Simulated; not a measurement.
# The cost of calculations on Cs3Rb3B

The system is a crystal of composition Cs3Rb3B. A run at the r²SCAN level (7 atoms, 6×6×4 k mesh) took 2.4 min, on 1 thread of an Arm Neoverse V1. Every run below took under ten minutes.

Cell: 7 atoms, space group P31m, edges of 9.051, 9.051 and 8.292 Å, angles of 90°, 90° and 120°, 84.03 Å³ per atom. Single points with forces and stress, computed with an electronic-structure code. Settings: a 6×6×4 k mesh; no spin polarisation. Each one ran with 1 thread of an Arm Neoverse V1.
- PBE (plane waves to 420 eV with PAW; also bands on a path, DOS, Bader charges, populations and fields on a grid): 8.1 min; no gap, pressure 0.0 GPa, largest force 0.001 eV/Å
- r²SCAN (plane waves to 500 eV with PAW): 2.4 min; no gap, pressure 0.1 GPa, largest force 0.030 eV/Å

No cost ratio is given, since the runs differ in settings.

The r²SCAN run was launched with `dft run input.yaml --threads 1 --pin off --max-ram 2560MiB --backend cpu --events-out ev --progress --plain --runs-dir out`.

Each time is the wall time of a single run on a host shared with other jobs, which makes it rough. The program was a development build of December 2026, and later builds may differ in speed. The results hold for the settings shown, and need not be converged.
